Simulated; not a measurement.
# B31BiN32 at 2 levels of theory: results, times and hardware

The system is a supercell of composition B31BiN32 with a charge of +2 per cell. A run at the HSE06 level (64 atoms, 1×1×1 shifted k mesh) finished in 49 s, on 7 threads of an Arm Neoverse V2. Every run below took under a minute.

Starting cell: 64 atoms, edges of 7.212 Å, angles of 90°, 5.86 Å³ per atom. Relaxation of the atoms, computed with an electronic-structure code. Further output: populations. Settings: plane waves to 420 eV with PAW; a 1×1×1 shifted k mesh; no spin polarisation; symmetry off. PBEsol took 23 s on 7 threads of an Arm Neoverse V2. Result: gap 3.39 eV.

Cell: 64 atoms, edges of 7.212 Å, angles of 90°, 5.86 Å³ per atom. Its atoms' positions may differ from those above. Single point with forces, populations and analysis of states, computed with an electronic-structure code. Settings: plane waves to 420 eV with PAW; a 1×1×1 shifted k mesh; no spin polarisation; symmetry off. HSE06 took 49 s on 7 threads of an Arm Neoverse V2. Result: gap 4.92 eV, largest force 0.704 eV/Å.

The forces show that the atoms are well away from equilibrium.

The HSE06 run was launched with `dft run in.yaml --threads 7 --pin off --max-ram 13300MiB --runs-dir r --events-out ev --progress --plain`.

Each time is the wall time of a single run on a shared host, where other jobs can slow it. The times of the program are those of a development build of December 2026. Gaps lie between the cell's highest filled and lowest empty level on the k mesh. The 1×1×1 mesh is coarse, and a denser one would cost more. Results belong to these settings; their convergence is not shown here.
